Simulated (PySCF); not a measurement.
# C5H10O3: results and run times by method

C5H10O3 (SMILES COC1OCC(C)O1) has 18 atoms, and is taken here as neutral and with spin multiplicity 1. An NMR calculation at the PBE0/6-31G* level (132 basis functions) finished in 14 s in PySCF, on 1 thread of an AMD EPYC 9R14 (Zen 4). Every run below took under a minute.

Neighbour distances: C–O 1.37 to 1.43 Å, C–C 1.52 to 1.55 Å, C–H 1.09 to 1.10 Å. NMR calculations, run with PySCF 2.14.0 (with in-house routines). Settings: density fitting. Each one ran with 1 thread of an AMD EPYC 9R14 (Zen 4).
- CAM-B3LYP (pcSseg-1, 186 functions; also field gradients): 29 s; mean C shielding 114.8 ppm, mean H shielding 28.55 ppm, HOMO–LUMO gap 11.34 eV
- PBE0 (6-31G*, 132 functions; continuum solvent, tetrahydrofuran): 14 s; mean C shielding 131.4 ppm, mean H shielding 29.11 ppm, HOMO–LUMO gap 10.36 eV

No ratio is drawn from the two times, since the runs differ in settings.

Each time is the wall time of a single run on a shared host, where other jobs can slow it. Results belong to these settings; their convergence is not shown here.
